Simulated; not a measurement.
# What PBE and CCSDT(Q) cost for Al2SiH

Al2SiH has 4 atoms, and is taken here with a charge of +1 and with spin multiplicity 3, which need not be its ground state. A run at the CCSDT(Q)/cc-pVTZ level (116 basis functions) took 36 s, on one NVIDIA H100 GPU and 2 threads of an AMD EPYC 7R13 (Zen 3).

Neighbour distances: Al–Si 2.29 to 2.31 Å, Al–Al 2.72 Å, Al–H 1.59 Å. Single points, computed with an electronic-structure code. Settings: cc-pVTZ (116 functions); unrestricted.

| Method | Energy (hartree) | Correlation energy (hartree) | Wall time | Hardware | Notes |
| --- | --- | --- | --- | --- | --- |
| PBE | −774.22083 | – | 4.2 s | 1 × NVIDIA H100 + 2 threads, AMD EPYC 7R13 (Zen 3) |  |
| r²SCAN | −774.55570 | – | 7.0 s | 1 × NVIDIA H100 + 2 threads, AMD EPYC 7R13 (Zen 3) | also forces |
| HF | −773.07171 | – | 8.0 s | 1 thread, AMD EPYC 7R13 (Zen 3) |  |
| B3LYP | −774.69290 | – | 4.8 s | 1 × NVIDIA H100 + 2 threads, AMD EPYC 7R13 (Zen 3) |  |
| PBE0 | −774.28972 | – | 4.3 s | 1 × NVIDIA H100 + 2 threads, AMD EPYC 7R13 (Zen 3) | also forces |
| ωB97X-V | −774.49058 | – | 7.0 s | 1 × NVIDIA H100 + 2 threads, AMD EPYC 7R13 (Zen 3) |  |
| B2PLYP | −774.28163 | – | 4.8 s | 1 × NVIDIA H100 + 2 threads, AMD EPYC 7R13 (Zen 3) | 15 frozen orbitals |
| RPA@PBE | −773.44846 | −0.40657 | 11 s | 1 × NVIDIA H100 + 2 threads, AMD EPYC 7R13 (Zen 3) | 15 frozen orbitals |
| CCSD(T) | −773.31258 | −0.24085 | 7.0 s | 1 × NVIDIA H100 + 2 threads, AMD EPYC 7R13 (Zen 3) | 15 frozen orbitals; also forces |
| CCSDT(Q) | −773.31579 | −0.24405 | 36 s | 1 × NVIDIA H100 + 2 threads, AMD EPYC 7R13 (Zen 3) | 15 frozen orbitals |

No ratio to PBE is drawn for the higher levels, because of different settings or searches for a lower state. CCSDT(Q) lies 3.21 millihartree below CCSD(T). The T1 diagnostic reaches 0.046, so coupled cluster is less dependable here than usual.

The CCSDT(Q) run was launched with `dft run in.yaml --threads 2 --pin off --events-out ev --progress --plain --max-ram 24576MiB --backend cuda --devices 0, --max-vram 18GiB`.

Each time is the wall time of a single run on a shared host, where other jobs can slow it. Other jobs may have used the GPU too. The program was a development build of December 2026, and later builds may differ in speed. Unless noted, its times include a search for a lower state from other starts. The results hold for the settings shown, and need not be converged.
